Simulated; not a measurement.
# Timings for BSnSiO: HF and r²SCAN

BSnSiO (SMILES O=[B][Sn]#[Si]) has 4 atoms, and is taken here as neutral and with spin multiplicity 2. A run at the r²SCAN-D4/def2-SVP level (72 basis functions) finished in 3.6 s, on 1 thread of an Intel Xeon 6975P-C (Granite Rapids). Every run below took under ten seconds.

Neighbour distances: Sn–Si 2.52 Å, B–Sn 2.28 Å, B–O 1.20 Å. Single points, run with an electronic-structure code. Settings: unrestricted. Hardware for each run: 1 thread of an Intel Xeon 6975P-C (Granite Rapids).
- r²SCAN-D4 (def2-SVP, 72 functions; no search from other starts; core potential): 3.6 s; energy −603.66648 hartree
- HF (STO-3G, 46 functions): 6.6 s; energy −6347.05783 hartree

No ratio is drawn from the two times, since the runs differ in settings. ⟨S²⟩ of the unrestricted determinant reaches 1.15, against 0.75 for a pure spin state.

The r²SCAN-D4/def2-SVP run was launched with `dft run input.yaml --threads 1 --pin off --max-ram 2610MiB --events-out events.jsonl --progress --plain --runs-dir runs`.

Each time is the wall time of a single run on a shared host, where other jobs can slow it. The times of the program are those of a development build of December 2026. Unless noted, its times include a search for a lower state from other starts. Results belong to these settings; their convergence is not shown here.
